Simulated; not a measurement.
# C4H12Ni at 11 levels of theory: results, times and hardware

C4H12Ni has 17 atoms, and is taken here with a charge of −2 and with spin multiplicity 1. A run at the CCSD(T)/def2-SVPD level (210 basis functions) needed 87 s, on 4 threads of an Intel Xeon 6975P-C (Granite Rapids), building on an earlier run. Every run below took under five minutes.

Neighbour distances: Ni–C 2.00 Å, C–H 1.12 Å. Single points, run with an electronic-structure code. Settings: no search from other starts; started from an earlier run. Hardware for each run: 4 threads of an Intel Xeon 6975P-C (Granite Rapids).

| Method | Basis | Energy (hartree) | Correlation energy (hartree) | HOMO–LUMO gap (eV) | Wall time | Notes |
| --- | --- | --- | --- | --- | --- | --- |
| BLYP-D4 | def2-TZVPD (304 functions) | −1667.92691 | – | 0.88 | 3.2 s |  |
| PBE-D4 | def2-TZVPD (304 functions) | −1667.45342 | – | 0.88 | 3.9 s | also forces |
| r²SCAN-D4 | def2-TZVPD (304 functions) | −1667.78187 | – | 1.21 | 5.5 s |  |
| HF | def2-TZVPD (304 functions) | −1665.02071 | – | 8.15 | 8.5 s |  |
| LC-ωPBE | def2-TZVPD (304 functions) | −1667.57641 | – | 6.67 | 4.9 s |  |
| PBE0-D4 | def2-TZVPD (304 functions) | −1667.43406 | – | 2.76 | 8.0 s | also forces |
| ωB97M-V | def2-TZVPD (304 functions) | −1667.66737 | – | 6.13 | 14 s |  |
| PBE-QIDH | def2-TZVPD (304 functions) | −1667.20180 | – | – | 9.5 s | 9 frozen orbitals |
| MP2 | def2-TZVPD (304 functions) | −1666.49613 | −1.47541 | – | 11 s | 9 frozen orbitals |
| RPA@PBE | def2-TZVPD (304 functions) | −1667.16999 | −2.32644 | – | 11 s | 9 frozen orbitals |
| CCSD(T) | def2-SVPD (210 functions) | −1665.95153 | −1.29366 | – | 87 s | 9 frozen orbitals |

No ratio to PBE-D4/def2-TZVPD is drawn for the higher levels, because of different settings or a start from an earlier run. The highest filled level lies above zero in at least one run, where the extra charge is then held only by the finite basis. The T1 diagnostic reaches 0.053, so coupled cluster is less dependable here than usual.

The CCSD(T)/def2-SVPD run was launched with `dft run in.yaml --threads 4 --pin off --events-out ev --progress --plain --max-ram 8704MiB`.

Times are wall-clock times, each measured once on a shared host, where other jobs can slow it. The times of the program are those of a development build of December 2026. Results belong to these settings; their convergence is not shown here.
